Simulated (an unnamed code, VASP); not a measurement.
# The cost of calculations on BeZrTe3

The system is a crystal of composition BeZrTe3. A relaxation of cell and atoms at the r²SCAN+rVV10 level (10 atoms, 4×4×4 k mesh) needed 1.8 min in the unnamed code, on 4 threads of an Arm Neoverse V2.

Starting cell: 10 atoms, space group R-3c, edges of 7.701 Å, angles of 54.6°, 28.25 Å³ per atom. Relaxation of cell and atoms, run with the unnamed code. Settings: plane waves to 500 eV with PAW; a 4×4×4 k mesh; no spin polarisation. r²SCAN+rVV10 took 1.8 min on 4 threads of an Arm Neoverse V2. Result: relaxed volume 29.01 Å³/atom, no gap.

The cell is the same as at the start above. Single point with forces and stress, run with VASP 6.6.1. Settings: plane waves to 600 eV with PAW (Be, Te, Zr_sv); a 4×4×4 k mesh; no spin polarisation; PBEsol. Result: no gap, pressure 0.1 GPa, largest force 0.021 eV/Å.

The r²SCAN+rVV10 run was launched with `dft run input.yaml --threads 4 --pin off --max-ram 4608MiB --backend cpu --events-out ev --progress --plain --runs-dir out`.

Times are wall-clock times, each measured once on a host shared with other jobs, which makes it rough. The times of the unnamed code are those of a development build of December 2026. The results hold for the settings shown, and need not be converged.
